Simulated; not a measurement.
C8H6: results and run times by method

C8H6 has 14 atoms, and is taken here with a charge of +1 and with spin multiplicity 2. A run at the CCSD(T)/def2-TZVPP level (332 basis functions) finished in 85 s, on one NVIDIA H100 GPU and 2 threads of an AMD EPYC 7R13 (Zen 3). Every run below took under five minutes.

Neighbour distances: C–C 1.20 to 1.42 Å, C–H 1.06 to 1.08 Å. Single points, computed with an electronic-structure code. Settings: unrestricted. Hardware for each run: one NVIDIA H100 GPU and 2 threads of an AMD EPYC 7R13 (Zen 3).

Method     Basis                       Energy (hartree)  Correlation energy (hartree)  Wall time  Notes
PBE-D4     def2-TZVPP (332 functions)  −307.79897        –                             16 s
r²SCAN-D4  def2-TZVPP (332 functions)  −308.01079        –                             16 s
B3LYP-D4   def2-TZVPP (332 functions)  −308.21870        –                             12 s
PBE0-D4    def2-TZVPP (332 functions)  −307.82055        –                             11 s
ωB97M-V    def2-TZVPP (332 functions)  −308.06102        –                             21 s
B2PLYP     def2-TZVPP (332 functions)  −307.91444        –                             21 s       8 frozen orbitals
MP2        def2-QZVPP (636 functions)  −307.45530        −1.23096                      30 s       8 frozen orbitals
CCSD(T)    def2-TZVPP (332 functions)  −307.48865        −1.27672                      85 s       8 frozen orbitals

No ratio to PBE-D4/def2-TZVPP is drawn for the higher levels, because of different settings or searches for a lower state. ⟨S²⟩ of the unrestricted determinant reaches 1.09, against 0.75 for a pure spin state. A busy host probably lengthened these runs.

The CCSD(T)/def2-TZVPP run was launched with:
    dft run in.yaml --threads 2 --pin off --events-out ev --progress --plain --max-ram 32768MiB --backend cuda --devices 0, --max-vram 18GiB

Times are wall-clock times, each measured once on a shared host, where other jobs can slow it. Other jobs may have used the GPU too. The program was a development build of December 2026, and later builds may differ in speed. Unless noted, its times include a search for a lower state from other starts. Results belong to these settings; their convergence is not shown here.
